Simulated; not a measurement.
# C4H4F2OSe: results and run times by method

C4H4F2OSe (SMILES C[Se]C(F)(F)C=C=O) has 12 atoms, and is taken here as neutral and with spin multiplicity 1. A run at the CCSD(T)/def2-SVP level (150 basis functions) needed 55 s, on 4 threads of an Arm Neoverse V1. Every run below took under a minute.

Neighbour distances include: C–Se 1.94 to 1.97 Å, C–F 1.35 Å, C–O 1.16 Å, C–C 1.32 to 1.49 Å. Single points, run with an electronic-structure code. Each one ran with 4 threads of an Arm Neoverse V1.
- MP2 (def2-TZVPP, 321 functions; 16 frozen orbitals): 10 s; energy −2829.15149 hartree, correlation energy −1.63442 hartree
- CCSD(T) (def2-SVP, 150 functions; 16 frozen orbitals): 55 s; energy −2828.08223 hartree, correlation energy −1.38255 hartree

No ratio is drawn from the two times, since the runs differ in settings.

Another geometry was used too. Neighbour distances include: C–Se 1.95 to 2.01 Å, C–F 1.35 Å, C–O 1.16 Å, C–C 1.30 to 1.49 Å. Single point, computed with an electronic-structure code. Settings: def2-SVP (150 functions); no search from other starts. r²SCAN-D4 took 2.1 s on 4 threads of an Arm Neoverse V1. Result: energy −2830.42079 hartree.

The CCSD(T)/def2-SVP run was launched with `dft run input.yaml --threads 4 --pin off --max-ram 7830MiB --events-out events.jsonl --progress --plain --runs-dir runs`.

Each time is the wall time of a single run on a host shared with other jobs, which makes it rough. The times of the program are those of a development build of December 2026. Unless noted, its times include a search for a lower state from other starts. The results hold for the settings shown, and need not be converged.
